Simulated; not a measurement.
# C3HClFNS: results and run times by method

C3HClFNS (SMILES Fc1scnc1Cl) has 8 atoms, and is taken here as neutral and with spin multiplicity 1. A run at the CCSD(T)/def2-SVP level (111 basis functions) needed 7.5 s, on 2 threads of an Arm Neoverse V1. Every run below took under a minute.

Neighbour distances include: C–Cl 1.73 Å, C–S 1.74 to 1.75 Å, C–F 1.32 Å, C–N 1.30 to 1.36 Å. Single points, computed with an electronic-structure code. Each one ran with 2 threads of an Arm Neoverse V1.
- MP2 (def2-TZVPP, 253 functions; 15 frozen orbitals): 9.9 s; energy −1126.45470 hartree, correlation energy −1.26959 hartree
- CCSD(T) (def2-SVP, 111 functions; 15 frozen orbitals): 7.5 s; energy −1125.62671 hartree, correlation energy −1.06328 hartree

No ratio is drawn from the two times, since the runs differ in settings.

Another geometry was used too. Neighbour distances include: C–Cl 1.70 Å, C–S 1.73 to 1.74 Å, C–F 1.32 Å, C–N 1.28 to 1.35 Å. Single point, computed with an electronic-structure code. Settings: def2-SVP (111 functions); no search from other starts. r²SCAN-D4 took 2.5 s on 2 threads of an Arm Neoverse V1. Result: energy −1127.21267 hartree, HOMO–LUMO gap 4.36 eV.

The CCSD(T)/def2-SVP run was launched with `dft run input.yaml --threads 2 --pin off --max-ram 5220MiB --events-out events.jsonl --progress --plain --runs-dir runs`.

Times are wall-clock times, each measured once on a host shared with other jobs, which makes it rough. The program was a development build of December 2026, and later builds may differ in speed. Unless noted, its times include a search for a lower state from other starts. The results hold for the settings shown, and need not be converged.
